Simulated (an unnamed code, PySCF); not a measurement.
# GeSiH5OF: CCSD(T) and r²SCANh

GeSiH5OF (SMILES F[SiH2][O][GeH3]) has 9 atoms, and is taken here as neutral and with spin multiplicity 3, which need not be its ground state. A run at the r²SCANh-D3(BJ)-ATM/pcseg-2 level (207 basis functions) needed 70 s in the unnamed code, on 4 threads of an Arm Neoverse V2.

Neighbour distances include: Ge–O 1.78 Å, Si–F 1.60 Å, Si–O 1.61 Å, Ge–H 1.53 to 1.54 Å. Single point, computed with PySCF 2.14.0. Settings: 6-31G (68 functions); unrestricted; CCSD(T) (16 frozen orbitals). Result: energy −2541.39200 hartree, correlation energy −0.51625 hartree.

Neighbour distances include: Ge–O 1.78 Å, Si–F 1.60 Å, Si–O 1.61 Å, Ge–H 1.53 to 1.54 Å. Single point, run with the unnamed code. Settings: pcseg-2 (207 functions); unrestricted. r²SCANh-D3(BJ)-ATM took 70 s on 4 threads of an Arm Neoverse V2. Result: energy −2544.42833 hartree.

The r²SCANh-D3(BJ)-ATM/pcseg-2 run was launched with `dft run in.yaml --threads 4 --pin off --events-out ev --progress --plain --max-ram 10444MiB`.

Each time is the wall time of a single run on a host shared with other jobs, which makes it rough. The unnamed code was a development build of December 2026, and later builds may differ in speed. Unless noted, its times include a search for a lower state from other starts. Results belong to these settings; their convergence is not shown here.
